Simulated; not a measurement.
# C6H16MnN6: results and run times by method

C6H16MnN6 has 29 atoms, and is taken here as neutral and with spin multiplicity 6, which need not be its ground state. A run at the RPA@PBE/def2-TZVP level (513 basis functions) needed 12 s, on one NVIDIA H100 GPU and 2 threads of an AMD EPYC 7R13 (Zen 3), building on an earlier run.

Neighbour distances include: Mn–N 2.33 Å, Mn–C 2.17 Å, C–N 1.18 to 1.47 Å, C–C 1.53 Å. Single points, computed with an electronic-structure code. Settings: unrestricted. Each one ran with one NVIDIA H100 GPU and 2 threads of an AMD EPYC 7R13 (Zen 3).

| Method | Basis | Energy (hartree) | Correlation energy (hartree) | Dipole (D) | Wall time | Notes |
| --- | --- | --- | --- | --- | --- | --- |
| PBE-D4 | def2-TZVP (513 functions) | −1717.15389 | – | – | 6.5 s | no search from other starts; density fitting; started from an earlier run |
| r²SCAN-D4 | def2-TZVP (513 functions) | −1717.74624 | – | 0.54 | 8.5 s | no search from other starts; density fitting; started from an earlier run; also forces |
| HF | 6-31G (167 functions) | −1712.79120 | – | – | 5.5 s | no search from other starts |
| B3LYP | 6-31G (167 functions) | −1717.59020 | – | 0.44 | 3.8 s | also forces |
| HSE06-D4 | def2-TZVP (513 functions) | −1717.17968 | – | – | 7.5 s | no search from other starts; density fitting; started from an earlier run |
| PBE0-D4 | def2-TZVP (513 functions) | −1717.21930 | – | 0.59 | 9.0 s | no search from other starts; density fitting; started from an earlier run; also forces |
| MP2 | def2-TZVP (513 functions) | −1715.95095 | −2.59105 | – | 12 s | 17 frozen orbitals; no search from other starts; started from an earlier run |
| RPA@PBE | def2-TZVP (513 functions) | −1717.27461 | −4.10971 | – | 12 s | 17 frozen orbitals; no search from other starts; started from an earlier run |

No ratio to PBE-D4/def2-TZVP is drawn for the higher levels, because of different settings or a start from an earlier run.

The RPA@PBE/def2-TZVP run was launched with `dft run in.yaml --threads 2 --pin off --events-out ev --progress --plain --max-ram 22528MiB --backend cuda --devices 0, --max-vram 18GiB`.

Times are wall-clock times, each measured once on a host shared with other jobs, which makes it rough. Other jobs may have used the GPU too. The program was a development build of December 2026, and later builds may differ in speed. Unless noted, its times include a search for a lower state from other starts. The results hold for the settings shown, and need not be converged.
